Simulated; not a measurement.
# Timings for C5H7BClF: r²SCAN, CCSD(T) and more

C5H7BClF (SMILES FBC1CC=C1CCl) has 15 atoms, and is taken here as neutral and with spin multiplicity 1. A run at the CCSD(T)/def2-SVP level (151 basis functions) needed 58 s, on 2 threads of an Intel Xeon at 2.7 GHz. Every run below took under a minute.

Neighbour distances include: C–Cl 1.82 Å, B–F 1.33 Å, C–C 1.35 to 1.58 Å, B–C 1.57 Å. Single points, run with an electronic-structure code. Each one ran with 2 threads of an Intel Xeon at 2.7 GHz.
- MP2 (def2-TZVPP, 357 functions; 12 frozen orbitals): 29 s; energy −778.52510 hartree, correlation energy −1.35234 hartree
- CCSD(T) (def2-SVP, 151 functions; 12 frozen orbitals): 58 s; energy −777.82889 hartree, correlation energy −1.17601 hartree

No cost ratio is given, since the runs differ in settings.

Another geometry was used too. Neighbour distances include: C–Cl 1.80 Å, B–F 1.32 Å, C–C 1.33 to 1.56 Å, B–C 1.59 Å. Single point, run with an electronic-structure code. Settings: def2-SVP (151 functions); no search from other starts. r²SCAN-D4 took 3.9 s on 2 threads of an Intel Xeon at 2.7 GHz. Result: energy −779.04426 hartree.

The CCSD(T)/def2-SVP run was launched with `dft run input.yaml --threads 2 --pin off --max-ram 5220MiB --events-out events.jsonl --progress --plain --runs-dir runs`.

Each time is the wall time of a single run on a host shared with other jobs, which makes it rough. The times of the program are those of a development build of December 2026. Unless noted, its times include a search for a lower state from other starts. The results hold for the settings shown, and need not be converged.
